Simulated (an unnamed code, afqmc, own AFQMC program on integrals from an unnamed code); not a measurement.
# SbH: results and run times by method

SbH has 2 atoms, and is taken here with a charge of +1 and with spin multiplicity 4, which need not be its ground state. A run at the full CI/def2-TZVPP level (64 basis functions) needed 4.9 min in the unnamed code, on 1 thread of an Arm Neoverse V2.

Neighbour distances: Sb–H 1.87 Å. The geometry need not be a minimum. Single points, computed with the unnamed code. Settings: core potential.

| Method | Basis | Energy (hartree) | Correlation energy (hartree) | Wall time | Hardware | Notes |
| --- | --- | --- | --- | --- | --- | --- |
| PBE | def2-TZVPP (64 functions) | −240.41030 | – | 0.72 s | 1 thread, Arm Neoverse V2 | unrestricted |
| r²SCAN | def2-TZVPP (64 functions) | −240.51265 | – | 1.7 s | 1 thread, Arm Neoverse V2 | unrestricted |
| HF | def2-TZVPP (64 functions) | −239.47953 | – | 0.27 s | 1 thread, Arm Neoverse V2 | unrestricted |
| B3LYP | def2-TZVPP (64 functions) | −240.49716 | – | 0.84 s | 1 thread, Arm Neoverse V2 | unrestricted |
| PBE0 | def2-TZVPP (64 functions) | −240.42414 | – | 0.78 s | 1 thread, Arm Neoverse V2 | unrestricted |
| ωB97M-V | def2-TZVPP (64 functions) | −240.37458 | – | 3.4 s | 1 thread, Arm Neoverse V2 | unrestricted |
| PBE-QIDH | def2-TZVPP (64 functions) | −240.14248 | – | 1.3 s | 1 thread, Arm Neoverse V2 | 9 frozen orbitals; unrestricted |
| MP2 | def2-mTZVP (39 functions) | −239.56977 | −0.09542 | 1.1 s | 1 thread, Arm Neoverse V2 | 4 frozen orbitals; unrestricted; no search from other starts; also forces |
| RPA@PBE | def2-TZVPP (64 functions) | −239.60794 | −0.14173 | 1.1 s | 1 thread, Arm Neoverse V2 | 9 frozen orbitals; unrestricted |
| CCSD(T) | def2-TZVPP (64 functions) | −239.55412 | −0.07458 | 1.4 s | 1 thread, Arm Neoverse V2 | 9 frozen orbitals; unrestricted |
| CCSD(T) | def2-QZVPP (112 functions) | −239.55966 | −0.07881 | 6.0 s | 1 thread, Arm Neoverse V2 | 9 frozen orbitals; unrestricted |
| BCCD(T) | def2-TZVPP (64 functions) | −239.55411 | −0.07458 | 1.7 s | 1 thread, Arm Neoverse V2 | 9 frozen orbitals; unrestricted |
| CCSDT | def2-TZVPP (64 functions) | −239.55346 | −0.08106 | 15 s | 1 thread, Arm Neoverse V1 | 9 frozen orbitals; restricted open-shell |
| CCSDT(Q) | def2-TZVPP (64 functions) | −239.55476 | −0.07522 | 14 s | 1 thread, Arm Neoverse V2 | 9 frozen orbitals; unrestricted |
| full CI | def2-TZVP (56 functions) | −239.55150 | – | 19 s | 1 × NVIDIA H100 + 1 thread, AMD EPYC 7R13 (Zen 3) | 9 frozen orbitals; restricted open-shell |
| full CI | def2-TZVPP (64 functions) | −239.55351 | – | 4.9 min | 1 thread, Arm Neoverse V2 | 9 frozen orbitals; restricted open-shell |

No ratio to PBE/def2-TZVPP is drawn for the higher levels, because of different hardware or settings or searches for a lower state. CCSDT(Q)/def2-TZVPP lies 0.64 millihartree below CCSD(T)/def2-TZVPP.

The geometry is the same as above. Single points, computed with afqmc (an in-house AFQMC program). Settings: def2-TZVP (56 functions); unrestricted; 5 correlated electrons; integrals made beforehand.

| Method | Energy (hartree) | Hardware | Notes |
| --- | --- | --- | --- |
| AFQMC/HF | −239.54985 | 1 thread, Arm Neoverse V2 | phaseless, with the HF trial state; statistical error 0.63 millihartree |
| AFQMC/HF | −239.55173 | 1 × NVIDIA H100 + 2 threads, AMD EPYC 7R13 (Zen 3) | phaseless, with the HF trial state; statistical error 0.41 millihartree |

The full CI/def2-TZVPP run was launched with `dft run in.yaml --threads 1 --pin off --events-out ev --progress --plain --max-ram 2393MiB`.

Each time is the wall time of a single run on a shared host, where other jobs can slow it. Other jobs may have used the GPU too. The unnamed code was a development build of December 2026, and later builds may differ in speed. Unless noted, its times include a search for a lower state from other starts. Results belong to these settings; their convergence is not shown here.
